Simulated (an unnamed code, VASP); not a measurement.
# Timings for Be6Zn10O16: PBEsol, HSE06 and more

The system is an interface cell of composition Be6Zn10O16. A run at the HSE06 level (32 atoms, 3×4×1 k mesh) finished in 22 s in the unnamed code, on one NVIDIA H100 GPU and 4 threads of an AMD EPYC 7R13 (Zen 3).

Cell: 32 atoms, edges of 5.215, 3.230 and 20.278 Å, angles of 90°. Single points with forces, populations and analysis of states, computed with the unnamed code. Settings: a 3×4×1 k mesh; no spin polarisation. Each one ran with one NVIDIA H100 GPU and 4 threads of an AMD EPYC 7R13 (Zen 3).
- r²SCAN (plane waves to 500 eV with PAW; also fields on a grid): 6.9 s; gap 1.73 eV, largest force 0.127 eV/Å
- HSE06 (plane waves to 420 eV with PAW): 22 s; gap 3.02 eV, largest force 0.220 eV/Å

No cost ratio is given, since the runs differ in settings.

The cell is the same as above. Single points with forces and stress, computed with VASP 6.6.1. Settings: no spin polarisation. Hardware for each run: 1 MPI rank on an AMD EPYC (Zen 5).
- PBEsol (plane waves to 520 eV with PAW (Be, O, Zn); 4×6×1 mesh): gap 1.22 eV, largest force 0.082 eV/Å
- r²SCAN (plane waves to 580 eV with PAW (Be, O, Zn); 3×4×1 mesh; also fields on a grid): gap 1.73 eV, largest force 0.163 eV/Å

The HSE06 run was launched with `dft run in.yaml --threads 4 --pin off --max-ram 42750MiB --runs-dir r --events-out ev --progress --plain --backend cuda --devices 0, --max-vram 37GiB`.

Times are wall-clock times, each measured once on a host shared with other jobs, which makes it rough. Other jobs may have used the GPU too. The times of the unnamed code are those of a development build of December 2026. Gaps lie between the cell's highest filled and lowest empty level on the k mesh. Results belong to these settings; their convergence is not shown here.
